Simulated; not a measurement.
CoNi8Si6: results and run times by method

The system is a supercell of composition CoNi8Si6. A run at the r²SCAN level (15 atoms, 4×4×4 k mesh) needed 1.8 min, on 8 threads of an Intel Xeon Platinum 8488C (Sapphire Rapids). Every run below took under five minutes.

Cell: 15 atoms, edges of 6.549, 7.599 and 6.160 Å, angles of 55.7°, 73.4° and 51°, 13.03 Å³ per atom. Single points with forces, computed with an electronic-structure code. Settings: a 4×4×4 k mesh; spin-polarised. Each one ran with 8 threads of an Intel Xeon Platinum 8488C (Sapphire Rapids).

Method  Basis                         Gap (eV)  Largest force (eV/Å)  Net moment (μB)  Wall time
LDA     PAW (an earlier set), 420 eV  none      0.303                 2.29             47 s
PBEsol  PAW (an earlier set), 420 eV  none      0.130                 2.41             50 s
r²SCAN  PAW (an earlier set), 500 eV  none      0.263                 2.57             1.8 min

No ratio to LDA is drawn for r²SCAN, since the runs differ in settings.

The r²SCAN run was launched with:
    dft run input.yaml --threads 8 --pin off --max-ram 19783MiB --backend cpu --events-out ev --progress --plain --runs-dir out

Each time is the wall time of a single run on a host shared with other jobs, which makes it rough. The program was a development build of December 2026, and later builds may differ in speed. With spin, its times can include a search for a lower state. Some runs may not have reached the lowest state. Results belong to these settings; their convergence is not shown here.
